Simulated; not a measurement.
# C4H6ClF3 at 3 levels of theory: results, times and hardware

C4H6ClF3 (SMILES CCC(Cl)C(F)(F)F) has 14 atoms, and is taken here as neutral and with spin multiplicity 1. A run at the CCSD(T)/def2-SVP level (146 basis functions) needed 35 s, on 4 threads of an Arm Neoverse V2.

Neighbour distances: C–Cl 1.80 Å, C–F 1.34 to 1.35 Å, C–C 1.52 Å, C–H 1.10 Å. Single points, computed with an electronic-structure code. Each run used 4 threads of an Arm Neoverse V2.
- MP2 (def2-TZVPP, 343 functions; 12 frozen orbitals): 7.2 s; energy −914.61413 hartree, correlation energy −1.61048 hartree
- CCSD(T) (def2-SVP, 146 functions; 12 frozen orbitals): 35 s; energy −913.63240 hartree, correlation energy −1.33191 hartree

No cost ratio is given, since the runs differ in settings.

Another geometry was used too. Neighbour distances: C–Cl 1.79 Å, C–F 1.34 Å, C–C 1.53 Å, C–H 1.09 Å. Single point, computed with an electronic-structure code. Settings: def2-SVP (146 functions); no search from other starts. r²SCAN-D4 took 1.6 s on 4 threads of an Arm Neoverse V2. Result: energy −915.05070 hartree.

The CCSD(T)/def2-SVP run was launched with `dft run input.yaml --threads 4 --pin off --max-ram 7830MiB --events-out events.jsonl --progress --plain --runs-dir runs`.

Times are wall-clock times, each measured once on a shared host, where other jobs can slow it. The program was a development build of December 2026, and later builds may differ in speed. Unless noted, its times include a search for a lower state from other starts. The results hold for the settings shown, and need not be converged.
